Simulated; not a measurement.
How long does CCSD(T) take for Ga3Sb2?

Ga3Sb2 has 5 atoms, and is taken here with a charge of +1 and with spin multiplicity 1. A run at the CCSD(T)/def2-SVP level (148 basis functions) took 67 s, on 4 threads of an Arm Neoverse V2, building on an earlier run. Every run below took under five minutes.

Neighbour distances: Ga–Sb 2.54 to 2.91 Å, Ga–Ga 2.54 to 2.63 Å. Single points, run with an electronic-structure code. Settings: no search from other starts; core potential; started from an earlier run. Hardware for each run: 4 threads of an Arm Neoverse V2.

Method        Basis                      Energy (hartree)  Correlation energy (hartree)  HOMO–LUMO gap (eV)  Wall time  Notes
LDA           def2-TZVP (244 functions)  −6245.15898       –                             0.62                2.2 s
PBE-D4        def2-TZVP (244 functions)  −6254.07704       –                             0.65                4.8 s      also forces
r²SCAN-D4     def2-TZVP (244 functions)  −6255.08038       –                             0.77                9.5 s
HF            def2-TZVP (244 functions)  −6248.09255       –                             5.57                13 s
CAM-B3LYP-D4  def2-TZVP (244 functions)  −6255.22593       –                             3.58                13 s
PBE0-D4       def2-TZVP (244 functions)  −6254.18897       –                             1.86                13 s
MP2           def2-TZVP (244 functions)  −6249.42626       −1.33364                      –                   16 s       35 frozen orbitals
CCSD(T)       def2-SVP (148 functions)   −6248.19865       −0.86865                      –                   67 s       35 frozen orbitals

No ratio to PBE-D4/def2-TZVP is drawn for the higher levels, since the runs differ in settings.

The CCSD(T)/def2-SVP run was launched with:
    dft run in.yaml --threads 4 --pin off --events-out ev --progress --plain --max-ram 4787MiB

Times are wall-clock times, each measured once on a shared host, where other jobs can slow it. The program was a development build of December 2026, and later builds may differ in speed. Results belong to these settings; their convergence is not shown here.
